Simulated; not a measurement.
# How long does r²SCAN take for C3H8Al?

C3H8Al has 12 atoms, and is taken here with a charge of +1 and with spin multiplicity 1. A run at the r²SCAN-D4/def2-SVP level (100 basis functions) needed 3.6 s, on 1 thread of an Arm Neoverse V2. Every run below took under ten seconds.

Neighbour distances: Al–C 1.95 to 2.44 Å, C–C 1.35 Å, Al–H 1.52 Å, C–H 1.08 to 1.10 Å. Single points, computed with an electronic-structure code. Each one ran with 1 thread of an Arm Neoverse V2.
- r²SCAN-D4 (def2-SVP, 100 functions; no search from other starts): 3.6 s; energy −360.99722 hartree
- HF (STO-3G, 32 functions): 0.18 s; energy −355.69830 hartree

No cost ratio is given, since the runs differ in settings.

The r²SCAN-D4/def2-SVP run was launched with `dft run input.yaml --threads 1 --pin off --max-ram 2610MiB --events-out events.jsonl --progress --plain --runs-dir runs`.

Each time is the wall time of a single run on a shared host, where other jobs can slow it. The times of the program are those of a development build of December 2026. Unless noted, its times include a search for a lower state from other starts. Results belong to these settings; their convergence is not shown here.
